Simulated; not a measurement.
# Timings for S3: PBE, CCSD(T) and more

S3 has 3 atoms, and is taken here as neutral and with spin multiplicity 1. A run at the CCSD(T)/def2-TZVPP level (126 basis functions) finished in 1.9 s, on 4 threads of an Arm Neoverse V1, building on an earlier run.

Neighbour distances: S–S 2.09 Å. Single points, computed with an electronic-structure code. Settings: no search from other starts; started from an earlier run. Each one ran with 4 threads of an Arm Neoverse V1.
- BLYP-D4 (def2-TZVP, 111 functions): 0.60 s; energy −1194.60590 hartree, HOMO–LUMO gap 2.09 eV
- PBE-D4 (def2-TZVP, 111 functions; also forces): 0.70 s; energy −1194.09745 hartree, HOMO–LUMO gap 2.08 eV
- r²SCAN-D4 (def2-TZVP, 111 functions): 1.6 s; energy −1194.51065 hartree, HOMO–LUMO gap 2.38 eV
- CAM-B3LYP-D4 (def2-TZVP, 111 functions): 0.85 s; energy −1194.61867 hartree, HOMO–LUMO gap 6.74 eV
- PBE0-D4 (def2-TZVP, 111 functions): 1.1 s; energy −1194.18176 hartree, HOMO–LUMO gap 4.24 eV
- CCSD(T) (def2-TZVPP, 126 functions; 15 frozen orbitals): 1.9 s; energy −1193.17043 hartree, correlation energy −0.57667 hartree

No ratio to PBE-D4/def2-TZVP is drawn for the higher levels, since the runs differ in settings.

The CCSD(T)/def2-TZVPP run was launched with `dft run in.yaml --threads 4 --pin off --events-out ev --progress --plain --max-ram 3916MiB`.

Times are wall-clock times, each measured once on a host shared with other jobs, which makes it rough. The program was a development build of December 2026, and later builds may differ in speed. The results hold for the settings shown, and need not be converged.
